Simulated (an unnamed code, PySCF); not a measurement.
# CH4OZn: results and run times by method

CH4OZn (SMILES [CH2]1[OH+][ZnH-]1) has 7 atoms, and is taken here as neutral and with spin multiplicity 1.

Neighbour distances include: Zn–O 2.24 Å, Zn–C 1.98 Å, C–O 1.46 Å, Zn–H 1.51 Å. Single points, computed with the unnamed code. Each one ran with 1 thread of an Arm Neoverse V1.

| Method | Basis | Energy (hartree) | Wall time | Notes |
| --- | --- | --- | --- | --- |
| r²SCAN-D4 | def2-SVP (79 functions) | −1894.64656 | 2.6 s | no search from other starts |
| HF | STO-3G (32 functions) | −1870.73837 | 0.76 s |  |

No ratio is drawn from the two times, since the runs differ in settings.

Neighbour distances at the start include: Zn–O 2.23 Å, Zn–C 1.98 Å, C–O 1.46 Å, Zn–H 1.50 Å. Geometry optimisation, computed with the unnamed code. Settings: def2-TZVP (134 functions). PBE0-D4 took 25 s on 2 threads of an Arm Neoverse V2. Result: energy −1894.75778 hartree, dipole 1.83 D.

Another geometry was used too. Neighbour distances include: Zn–O 1.96 Å, Zn–C 1.95 Å, C–O 1.53 Å, Zn–H 1.59 Å. Single point, run with PySCF 2.14.0. Settings: ma-def2-TZVP (146 functions), PBE0-DH, on 1 thread of an Arm Neoverse V2. Result: energy −1894.68381 hartree.

The PBE0-DH/ma-def2-TZVP run was launched with `OMP_NUM_THREADS=1 python run.py`.

Each time is the wall time of a single run on a host shared with other jobs, which makes it rough. The unnamed code was a development build of December 2026, and later builds may differ in speed. Unless noted, its times include a search for a lower state from other starts. The results hold for the settings shown, and need not be converged.
